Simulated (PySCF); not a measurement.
# Timings for C4H6N: M06-L, B3LYP and more

C4H6N (SMILES C1=CC[NH+]=C1) has 11 atoms, and is taken here with a charge of +1 and with spin multiplicity 1. A run at the B3LYP-D3(BJ)/def2-TZVP level (191 basis functions) finished in 6.2 s in PySCF, on 1 thread of an Arm Neoverse V2. Every run below took under a minute.

Neighbour distances: C–N 1.31 to 1.44 Å, C–C 1.36 to 1.48 Å, N–H 1.02 Å, C–H 1.09 to 1.11 Å. Single points, computed with PySCF 2.14.0 (with in-house routines). Settings: def2-TZVP (191 functions); density fitting. Each run used 1 thread of an Arm Neoverse V2.

| Method | Energy (hartree) | HOMO–LUMO gap (eV) | Wall time |
| --- | --- | --- | --- |
| M06-L | −210.56284 | 4.25 | 25 s |
| HF | −209.24735 | 12.16 | 1.9 s |
| B3LYP-D3(BJ) | −210.61231 | 5.56 | 6.2 s |
| PBE0-D3(BJ) | −210.35018 | 6.02 | 5.9 s |
| ωB97X-D3(BJ) | −210.68852 | 10.54 | 7.3 s |

No ratio to M06-L is drawn for B3LYP-D3(BJ), PBE0-D3(BJ) or ωB97X-D3(BJ), since the runs differ in settings.

Times are wall-clock times, each measured once on a host shared with other jobs, which makes it rough. Results belong to these settings; their convergence is not shown here.
